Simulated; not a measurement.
Timings for C3H12AlNO: LDA, CCSD(T) and more

C3H12AlNO (SMILES C[O][Al-]([CH3])([CH3])[NH3+]) has 18 atoms, and is taken here as neutral and with spin multiplicity 1. A run at the CCSD(T)/def2-SVP level (148 basis functions) took 22 s, on 4 threads of an Arm Neoverse V2.

Neighbour distances include: Al–O 1.74 Å, Al–N 2.05 Å, Al–C 1.97 Å, C–O 1.39 Å. Single points, run with an electronic-structure code. Hardware for each run: 4 threads of an Arm Neoverse V2.

Method     Basis                       Energy (hartree)  Correlation energy (hartree)  HOMO–LUMO gap (eV)  Dipole (D)  Wall time  Notes
LDA        def2-TZVPP (365 functions)  −490.93655        –                             4.40                –           2.0 s
BLYP-D4    def2-TZVPP (365 functions)  −494.06937        –                             4.23                –           3.4 s
B97M-V     def2-TZVPP (365 functions)  −494.06825        –                             4.93                –           15 s
r²SCAN-D4  def2-TZVPP (365 functions)  −493.98658        –                             5.39                4.22        7.5 s      also forces
HSE06-D4   def2-TZVPP (365 functions)  −493.73013        –                             5.80                –           6.0 s
PBE0-D4    def2-TZVPP (365 functions)  −493.75141        –                             6.56                –           5.5 s
ωB97X-V    def2-TZVPP (365 functions)  −494.03771        –                             10.79               –           13 s
B2PLYP     def2-TZVPP (365 functions)  −493.82635        –                             –                   –           9.5 s      10 frozen orbitals
MP2        def2-TZVPP (365 functions)  −493.11832        −1.09266                      –                   –           6.5 s      10 frozen orbitals
RPA@PBE    def2-TZVPP (365 functions)  −493.78037        −1.81714                      –                   –           12 s       10 frozen orbitals
CCSD(T)    def2-SVP (148 functions)    −492.62310        −0.97286                      –                   –           22 s       10 frozen orbitals

With matching settings and hardware, B2PLYP/def2-TZVPP took about 4.6 times as long as LDA/def2-TZVPP, MP2/def2-TZVPP about 3.2 times and RPA@PBE/def2-TZVPP about 5.6 times. No ratio to LDA/def2-TZVPP is drawn for r²SCAN-D4/def2-TZVPP or CCSD(T)/def2-SVP, since the runs differ in settings.

The CCSD(T)/def2-SVP run was launched with:
    dft run in.yaml --threads 4 --pin off --events-out ev --progress --plain --max-ram 11315MiB

Times are wall-clock times, each measured once on a host shared with other jobs, which makes it rough. The times of the program are those of a development build of December 2026. Unless noted, its times include a search for a lower state from other starts. The results hold for the settings shown, and need not be converged.
